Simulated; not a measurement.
# The cost of calculations on AlGeNH3

AlGeNH3 (SMILES [AlH3-][N+]#[Ge]) has 6 atoms, and is taken here as neutral and with spin multiplicity 2. A run at the r²SCAN-D4/def2-SVP level (79 basis functions) took 7.5 s, on 1 thread of an Arm Neoverse V1.

Neighbour distances: Ge–N 1.66 Å, Al–N 1.81 Å, Al–H 1.60 Å. Single points, run with an electronic-structure code. Settings: unrestricted. Each run used 1 thread of an Arm Neoverse V1.

| Method | Basis | Energy (hartree) | Wall time | Notes |
| --- | --- | --- | --- | --- |
| r²SCAN-D4 | def2-SVP (79 functions) | −2375.45228 | 7.5 s | no search from other starts |
| HF | STO-3G (35 functions) | −2346.15697 | 3.0 s |  |

No ratio is drawn from the two times, since the runs differ in settings. ⟨S²⟩ of the unrestricted determinant reaches 1.23, against 0.75 for a pure spin state.

The r²SCAN-D4/def2-SVP run was launched with `dft run input.yaml --threads 1 --pin off --max-ram 2610MiB --events-out events.jsonl --progress --plain --runs-dir runs`.

Each time is the wall time of a single run on a host shared with other jobs, which makes it rough. The program was a development build of December 2026, and later builds may differ in speed. Unless noted, its times include a search for a lower state from other starts. Results belong to these settings; their convergence is not shown here.
